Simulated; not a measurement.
# What PBE and HSE06 cost for Hf7GeO15

The system is a supercell of composition Hf7GeO15 with a charge of +2 per cell. A run at the HSE06 level (23 atoms, 1×1×1 shifted k mesh) finished in 16 s, on one NVIDIA H100 GPU and 2 threads of an AMD EPYC 7R13 (Zen 3). Every run below took under a minute.

Cell: 23 atoms, edges of 7.328 Å, angles of 121.1°, 121.1° and 88.2°, 11.90 Å³ per atom. Single points with forces, run with an electronic-structure code. Settings: no spin polarisation. Hardware for each run: one NVIDIA H100 GPU and 2 threads of an AMD EPYC 7R13 (Zen 3).
- PBE (plane waves to 420 eV with PAW (an earlier set); 2×2×2 shifted mesh): 6.0 s; gap 3.69 eV, largest force 0.275 eV/Å
- r²SCAN (plane waves to 500 eV with PAW (an earlier set); 1×1×1 shifted mesh): 6.2 s; gap 4.41 eV, largest force 0.399 eV/Å
- HSE06 (plane waves to 420 eV with PAW (an earlier set); 1×1×1 shifted mesh): 16 s; gap 5.57 eV, largest force 0.483 eV/Å

No ratio to PBE is drawn for r²SCAN or HSE06, since the runs differ in settings.

Each time is the wall time of a single run on a shared host, where other jobs can slow it. Other jobs may have used the GPU too. The times of the program are those of a development build of December 2026. Gaps lie between the cell's highest filled and lowest empty level on the k mesh. The 1×1×1 mesh is coarse, and a denser one would cost more. The results hold for the settings shown, and need not be converged.
